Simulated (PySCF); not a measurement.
# How long does B3LYP take for C5H11N?

C5H11N (SMILES CN(C)C1CC1) has 17 atoms, and is taken here as neutral and with spin multiplicity 1. An NMR calculation at the B3LYP/pcSseg-1 level (157 basis functions) finished in 33 s in PySCF, on 1 thread of an Arm Neoverse V1. Every run below took under a minute.

Neighbour distances: C–N 1.43 to 1.45 Å, C–C 1.50 Å, C–H 1.08 to 1.10 Å. NMR calculations, computed with PySCF 2.14.0 (with in-house routines). Settings: pcSseg-1 (157 functions); density fitting. Each run used 1 thread of an Arm Neoverse V1.
- B3LYP (also field gradients): 33 s; mean C shielding 150.5 ppm, mean H shielding 30.30 ppm, HOMO–LUMO gap 7.34 eV
- PBE0 (also field gradients): 18 s; mean C shielding 156.2 ppm, mean H shielding 30.19 ppm, HOMO–LUMO gap 7.89 eV
- ωB97X-D: 21 s; mean C shielding 156.0 ppm, mean H shielding 30.30 ppm, HOMO–LUMO gap 11.56 eV

No ratio to B3LYP is drawn for PBE0 or ωB97X-D, since the runs differ in settings.

Each time is the wall time of a single run on a host shared with other jobs, which makes it rough. Results belong to these settings; their convergence is not shown here.
